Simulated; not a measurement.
# The cost of calculations on C2H8OSiZn

C2H8OSiZn has 13 atoms, and is taken here as neutral and with spin multiplicity 1. A run at the r²SCAN-D4/def2-SVP level (131 basis functions) took 3.9 s, on 2 threads of an Arm Neoverse V1. Every run below took under ten seconds.

Neighbour distances include: Zn–O 2.29 Å, Zn–C 1.99 Å, Si–O 1.63 Å, C–O 1.46 Å. Single points, computed with an electronic-structure code. Each one ran with 2 threads of an Arm Neoverse V1.
- r²SCAN-D4 (def2-SVP, 131 functions; no search from other starts): 3.9 s; energy −2224.51523 hartree
- HF (STO-3G, 50 functions): 1.2 s; energy −2196.13115 hartree

No ratio is drawn from the two times, since the runs differ in settings.

The r²SCAN-D4/def2-SVP run was launched with `dft run input.yaml --threads 2 --pin off --max-ram 4350MiB --events-out events.jsonl --progress --plain --runs-dir runs`.

Times are wall-clock times, each measured once on a host shared with other jobs, which makes it rough. The program was a development build of December 2026, and later builds may differ in speed. Unless noted, its times include a search for a lower state from other starts. Results belong to these settings; their convergence is not shown here.
